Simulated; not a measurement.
Timings for Al2H3OCl: PBE, CCSD(T) and more

Al2H3OCl has 7 atoms, and is taken here as neutral and with spin multiplicity 1. A run at the CCSD(T)/def2-TZVPP level (199 basis functions) needed 52 s, on 2 threads of an Arm Neoverse V2. Every run below took under a minute.

Neighbour distances include: Al–Cl 2.10 Å, Al–Al 2.52 Å, Al–O 1.69 Å, Al–H 1.60 to 1.68 Å. Single points, run with an electronic-structure code. Settings: def2-TZVPP (199 functions). Hardware for each run: 2 threads of an Arm Neoverse V2.

Method     Energy (hartree)  Correlation energy (hartree)  HOMO–LUMO gap (eV)  Wall time  Notes
PBE-D4     −1021.69812       –                             –                   2.5 s
r²SCAN-D4  −1022.11729       –                             –                   5.5 s
B3LYP-D4   −1022.31030       –                             –                   3.3 s
PBE0-D4    −1021.77924       –                             4.13                3.5 s
ωB97M-V    −1022.15533       –                             –                   11 s
CCSD(T)    −1020.74765       −0.65093                      –                   52 s       16 frozen orbitals

On like hardware and at like settings, r²SCAN-D4 took about 2.2 times as long as PBE-D4, ωB97M-V about 4.4 times and CCSD(T) about 21 times.

The CCSD(T) run was launched with:
    dft run in.yaml --threads 2 --pin off --events-out ev --progress --plain --max-ram 4352MiB

Each time is the wall time of a single run on a shared host, where other jobs can slow it. The times of the program are those of a development build of December 2026. Unless noted, its times include a search for a lower state from other starts. Results belong to these settings; their convergence is not shown here.
